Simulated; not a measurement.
# C4H6N2SSe: results and run times by method

C4H6N2SSe (SMILES C[Se]Cc1ncsn1) has 14 atoms, and is taken here as neutral and with spin multiplicity 1. A run at the CCSD(T)/def2-SVP level (164 basis functions) needed 75 s, on 4 threads of an Arm Neoverse V2. Every run below took under five minutes.

Neighbour distances include: C–Se 1.94 to 1.96 Å, N–S 1.66 Å, C–S 1.72 Å, C–N 1.30 to 1.37 Å. Single points, run with an electronic-structure code. Hardware for each run: 4 threads of an Arm Neoverse V2.

| Method | Basis | Energy (hartree) | Correlation energy (hartree) | Wall time | Notes |
| --- | --- | --- | --- | --- | --- |
| MP2 | def2-TZVPP (360 functions) | −3062.83228 | −1.50341 | 15 s | 20 frozen orbitals |
| CCSD(T) | def2-SVP (164 functions) | −3061.90865 | −1.32668 | 75 s | 20 frozen orbitals |

No cost ratio is given, since the runs differ in settings.

Another geometry was used too. Neighbour distances include: C–Se 1.95 to 1.98 Å, N–S 1.63 Å, C–S 1.73 Å, C–N 1.29 to 1.36 Å. Single point, computed with an electronic-structure code. Settings: def2-SVP (164 functions); no search from other starts. r²SCAN-D4 took 2.8 s on 4 threads of an Arm Neoverse V2. Result: energy −3064.47940 hartree.

The CCSD(T)/def2-SVP run was launched with `dft run input.yaml --threads 4 --pin off --max-ram 7830MiB --events-out events.jsonl --progress --plain --runs-dir runs`.

Times are wall-clock times, each measured once on a host shared with other jobs, which makes it rough. The times of the program are those of a development build of December 2026. Unless noted, its times include a search for a lower state from other starts. The results hold for the settings shown, and need not be converged.
